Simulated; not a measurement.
# InGeSiPN2H8Te: results and run times by method

InGeSiPN2H8Te (SMILES [NH2][In]([NH2])[Te][SiH]1[PH][GeH2]1) has 15 atoms, and is taken here as neutral and with spin multiplicity 1. A run at the CCSD(T)/def2-mTZVPP level (250 basis functions) needed 12 s, on one NVIDIA H100 GPU and 4 threads of an AMD EPYC 7R13 (Zen 3). Every run below took under a minute.

Neighbour distances include: In–Te 2.69 Å, Si–Te 2.48 Å, In–N 2.02 Å, Ge–P 2.39 Å. Single points, run with an electronic-structure code. Settings: core potential. Each run used one NVIDIA H100 GPU and 4 threads of an AMD EPYC 7R13 (Zen 3).

| Method | Basis | Energy (hartree) | Correlation energy (hartree) | HOMO–LUMO gap (eV) | Dipole (D) | Wall time | Notes |
| --- | --- | --- | --- | --- | --- | --- | --- |
| LDA | def2-TZVPP (406 functions) | −3273.27996 | – | 2.92 | – | 4.5 s |  |
| revPBE-D4 | def2-TZVPP (406 functions) | −3280.29810 | – | 3.07 | – | 9.0 s |  |
| B97M-V | def2-TZVPP (406 functions) | −3279.90407 | – | 3.40 | – | 4.8 s |  |
| r²SCAN-D4 | def2-TZVPP (406 functions) | −3280.54239 | – | 3.40 | 1.90 | 5.5 s | also forces |
| BHLYP-D4 | def2-TZVPP (406 functions) | −3280.27036 | – | 6.34 | – | 10 s |  |
| HSE06-D4 | def2-TZVPP (406 functions) | −3279.84779 | – | 3.98 | – | 14 s |  |
| PBE0-D4 | def2-TZVPP (406 functions) | −3279.87005 | – | 4.72 | – | 5.5 s |  |
| PBE-QIDH | def2-TZVPP (406 functions) | −3278.97125 | – | – | – | 13 s | 29 frozen orbitals |
| MP2 | def2-TZVPP (406 functions) | −3276.66033 | −1.72043 | – | – | 8.0 s | 29 frozen orbitals |
| RPA@PBE | def2-TZVPP (406 functions) | −3277.38631 | −2.56486 | – | – | 13 s | 29 frozen orbitals |
| CCSD(T) | def2-mTZVPP (250 functions) | −3276.13791 | −1.23556 | – | – | 12 s | 29 frozen orbitals; no search from other starts |

No ratio to LDA/def2-TZVPP is drawn for the higher levels, because of different settings or a GPU on a shared host.

The CCSD(T)/def2-mTZVPP run was launched with `dft run in.yaml --threads 4 --pin off --events-out ev --progress --plain --max-ram 66560MiB --backend cuda --devices 0, --max-vram 37GiB`.

Each time is the wall time of a single run on a host shared with other jobs, which makes it rough. Other jobs may have used the GPU too. The program was a development build of December 2026, and later builds may differ in speed. Unless noted, its times include a search for a lower state from other starts. The results hold for the settings shown, and need not be converged.
